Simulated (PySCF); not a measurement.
# C7H8ClN at 2 levels of theory: results, times and hardware

C7H8ClN (SMILES N#CC1C2CC(C2)C1Cl) has 17 atoms, and is taken here as neutral and with spin multiplicity 1. A run at the PBE0/def2-SVPD level (251 basis functions) needed 78 s in PySCF, on 1 thread of an Intel Xeon at 2.5 GHz. Every run below took under five minutes.

Neighbour distances: C–Cl 1.79 Å, C–N 1.16 Å, C–C 1.46 to 1.56 Å, C–H 1.10 Å. Single points, computed with PySCF 2.14.0 (with in-house routines). Settings: density fitting. Each run used 1 thread of an Intel Xeon at 2.5 GHz.

| Method | Basis | Energy (hartree) | HOMO–LUMO gap (eV) | Dipole (D) | Wall time | Notes |
| --- | --- | --- | --- | --- | --- | --- |
| TPSS | cc-pVDZ (170 functions) | −786.57512 | 6.65 | 4.12 | 69 s | continuum solvent, cyclohexane |
| PBE0 | def2-SVPD (251 functions) | −785.58236 | 8.66 | 4.85 | 78 s | continuum solvent, chloroform |

No cost ratio is given, since the runs differ in settings.

Times are wall-clock times, each measured once on a shared host, where other jobs can slow it. The results hold for the settings shown, and need not be converged.
